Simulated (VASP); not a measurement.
# Na2Li2ZrP2 at 2 levels of theory: results, times and hardware

The system is a crystal of composition Na2Li2ZrP2. A run at the r²SCAN level (7 atoms, 8×8×8 k mesh) needed 41 min in VASP, with 1 MPI rank on an Intel Xeon.

Cell: 7 atoms, space group I4/mmm, edges of 6.264 Å, angles of 129.9°, 129.9° and 73.6°, 20.19 Å³ per atom. Single points with forces and stress, run with VASP 6.6.1. Settings: an 8×8×8 k mesh; no spin polarisation. Each run used 1 MPI rank on an Intel Xeon.

| Method | Basis | Gap (eV) | Pressure (GPa) | Largest force (eV/Å) | Wall time |
| --- | --- | --- | --- | --- | --- |
| PBE | PAW (Li_sv, Na_pv, P, Zr_sv), 750 eV | none | 0.0 | 0.000 | 8.2 min |
| r²SCAN | PAW (Li_sv, Na_pv, P, Zr_sv), 830 eV | none | −0.2 | 0.177 | 41 min |

No cost ratio is given, since the runs differ in settings. The time of r²SCAN includes a first step with PBE, which took 8.2 min.

Each step of the r²SCAN run was launched with `mpirun -np 1 vasp_std > vasp.out`.

Each time is the wall time of a single run on a shared host, where other jobs can slow it. Results belong to these settings; their convergence is not shown here.
